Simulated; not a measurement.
How long does CCSD(T) take for GaAsH6O?

GaAsH6O has 9 atoms, and is taken here as neutral and with spin multiplicity 1. A run at the CCSD(T)/def2-TZVPP level (211 basis functions) finished in 2.2 min, on 4 threads of an Arm Neoverse V1. Every run below took under five minutes.

Neighbour distances include: Ga–As 2.73 Å, Ga–O 1.82 Å, As–H 1.51 Å, Ga–H 1.56 to 1.57 Å. The geometry need not be a minimum. Single points, run with an electronic-structure code. Hardware for each run: 4 threads of an Arm Neoverse V1.

Method     Basis                       Energy (hartree)  Correlation energy (hartree)  HOMO–LUMO gap (eV)  Wall time  Notes
BLYP-D4    def2-TZVPP (211 functions)  −4239.70527       –                             –                   1.8 s
PBE-D4     def2-TZVPP (211 functions)  −4238.88490       –                             –                   1.8 s
B97M-V     def2-TZVPP (211 functions)  −4238.80043       –                             –                   8.5 s
r²SCAN-D4  def2-TZVPP (211 functions)  −4239.54387       –                             –                   3.6 s
HF         STO-3G (47 functions)       −4187.48394       –                             –                   0.20 s
B3LYP-D4   def2-TZVPP (211 functions)  −4239.71288       –                             –                   2.7 s
PBE0-D4    def2-TZVPP (211 functions)  −4238.99335       –                             7.54                2.9 s
ωB97M-V    def2-TZVPP (211 functions)  −4239.32579       –                             –                   9.0 s
B2PLYP     def2-TZVPP (211 functions)  −4238.80756       –                             –                   4.6 s      19 frozen orbitals
MP2        def2-QZVPP (415 functions)  −4237.26242       −1.32859                      –                   20 s       19 frozen orbitals
RPA@PBE    def2-TZVPP (211 functions)  −4237.01513       −1.24314                      –                   4.4 s      19 frozen orbitals
CCSD(T)    def2-TZVPP (211 functions)  −4236.67170       −0.82800                      –                   2.2 min    19 frozen orbitals

On like hardware and at like settings, B2PLYP/def2-TZVPP took about 2.6 times as long as PBE-D4/def2-TZVPP, RPA@PBE/def2-TZVPP about 2.5 times and CCSD(T)/def2-TZVPP about 75 times. No ratio to PBE-D4/def2-TZVPP is drawn for MP2/def2-QZVPP, since the runs differ in settings.

The CCSD(T)/def2-TZVPP run was launched with:
    dft run in.yaml --threads 4 --pin off --events-out ev --progress --plain --max-ram 9574MiB

Times are wall-clock times, each measured once on a host shared with other jobs, which makes it rough. The times of the program are those of a development build of December 2026. Unless noted, its times include a search for a lower state from other starts. The results hold for the settings shown, and need not be converged.
